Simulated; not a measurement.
# The cost of calculations on Si3Te3

Si3Te3 has 6 atoms, and is taken here as neutral and with spin multiplicity 1. A run at the CCSD(T)/def2-SVP level (132 basis functions) took 31 s, on 4 threads of an Arm Neoverse V2, building on an earlier run. Every run below took under a minute.

Neighbour distances: Si–Te 2.32 to 2.60 Å, Si–Si 2.39 Å. Single points, run with an electronic-structure code. Settings: no search from other starts; core potential; started from an earlier run. Each one ran with 4 threads of an Arm Neoverse V2.

| Method | Basis | Energy (hartree) | Correlation energy (hartree) | HOMO–LUMO gap (eV) | Dipole (D) | Wall time | Notes |
| --- | --- | --- | --- | --- | --- | --- | --- |
| PBE-D4 | def2-TZVP (261 functions) | −1672.24050 | – | 0.62 | 1.32 | 4.4 s | also forces |
| r²SCAN-D4 | def2-TZVP (261 functions) | −1672.90195 | – | 0.76 | – | 8.0 s |  |
| BHLYP-D4 | def2-TZVP (261 functions) | −1672.50279 | – | 3.53 | – | 15 s |  |
| PBE0-D4 | def2-TZVP (261 functions) | −1672.35083 | – | 2.05 | – | 12 s |  |
| r²SCANh-D4 | def2-TZVP (261 functions) | −1672.85981 | – | 1.30 | – | 11 s |  |
| CCSD(T) | def2-SVP (132 functions) | −1668.22171 | −0.67461 | – | – | 31 s | 27 frozen orbitals |

No ratio to PBE-D4/def2-TZVP is drawn for the higher levels, since the runs differ in settings.

The CCSD(T)/def2-SVP run was launched with `dft run in.yaml --threads 4 --pin off --events-out ev --progress --plain --max-ram 4787MiB`.

Times are wall-clock times, each measured once on a shared host, where other jobs can slow it. The program was a development build of December 2026, and later builds may differ in speed. Results belong to these settings; their convergence is not shown here.
